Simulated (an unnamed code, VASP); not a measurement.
# Timings for NaS: r²SCAN

The system is a crystal of composition NaS. A relaxation of cell and atoms at the r²SCAN level (2 atoms, 18×18×18 k mesh) finished in 22 s in the unnamed code, on 1 thread of a virtual AMD Turin (Zen 5).

Starting cell: 2 atoms, space group Fm-3m, edges of 3.964 Å, angles of 60°, 22.02 Å³ per atom. Relaxation of cell and atoms, run with the unnamed code. Settings: plane waves to 500 eV with PAW; an 18×18×18 k mesh; no spin polarisation. r²SCAN took 22 s on 1 thread of a virtual AMD Turin (Zen 5). Result: relaxed volume 22.35 Å³/atom, no gap.

Another cell: 2 atoms, space group Fm-3m, edges of 4.059 Å, angles of 60°, 23.64 Å³ per atom. Single point with fields on a grid, run with VASP 6.6.1. Settings: plane waves to 520 eV with PAW (Na_pv, S); a 7×7×7 k mesh; no spin polarisation; PBE. Result: no gap, pressure −0.3 GPa.

The r²SCAN run was launched with `dft run input.yaml --threads 1 --pin off --max-ram 3072MiB --backend cpu --events-out ev --progress --plain --runs-dir out`.

Each time is the wall time of a single run on a shared host, where other jobs can slow it. The times of the unnamed code are those of a development build of December 2026. The results hold for the settings shown, and need not be converged.
